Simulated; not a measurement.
# What PBE and HSE06 cost for AuAgTe4

The system is a crystal of composition AuAgTe4. A run at the HSE06 level (12 atoms, 2×4×2 k mesh) needed 6.4 min, on 4 threads of an AMD EPYC 7R43 (Zen 3). Every run below took under ten minutes.

Cell: 12 atoms, space group P2/c, edges of 9.002, 4.618 and 10.250 Å, angles of 90°, 123.9° and 90°, 29.47 Å³ per atom. Single points with forces, stress and bands on a path, computed with an electronic-structure code. Settings: no spin polarisation. Each one ran with 4 threads of an AMD EPYC 7R43 (Zen 3).

| Method | Basis | k mesh | Gap (eV) | Pressure (GPa) | Largest force (eV/Å) | Wall time | Notes |
| --- | --- | --- | --- | --- | --- | --- | --- |
| PBE | PAW, 420 eV | 4×6×4 | none | 1.0 | 0.240 | 41 s |  |
| r²SCAN | PAW, 500 eV | 4×6×4 | none | 0.0 | 0.000 | 46 s |  |
| HSE06 | PAW, 420 eV | 2×4×2 | 0.28 | −0.7 | 0.299 | 6.4 min | also fields on a grid |
| PBE0 | PAW, 420 eV | 2×4×2 | 0.85 | −0.8 | 0.345 | 6.5 min |  |

No ratio to PBE is drawn for r²SCAN, HSE06 or PBE0, since the runs differ in settings.

Starting cell: 12 atoms, space group P2/c, edges of 8.864, 4.478 and 10.178 Å, angles of 90°, 124.4° and 90°, 27.76 Å³ per atom. Relaxations of cell and atoms, run with an electronic-structure code. Settings: a 6×8×4 k mesh; no spin polarisation.

| Method | Basis | Relaxed volume (Å³/atom) | Gap (eV) | Wall time | Hardware |
| --- | --- | --- | --- | --- | --- |
| PBE | PAW, 420 eV | 29.46 | none | 3.8 min | 8 threads, Arm Neoverse V1 |
| r²SCAN | PAW, 500 eV | 29.44 | none | 2.5 min | 8 threads, AMD EPYC 9R45 (Zen 5) |

No ratio is drawn from the two times, since the runs differ in hardware and settings.

The HSE06 run was launched with `dft run input.yaml --threads 4 --pin off --max-ram 7372MiB --backend cpu --events-out ev --progress --plain --runs-dir out`.

Each time is the wall time of a single run on a host shared with other jobs, which makes it rough. The times of the program are those of a development build of December 2026. Gaps are read on the k mesh, which can miss the band edges. The results hold for the settings shown, and need not be converged.
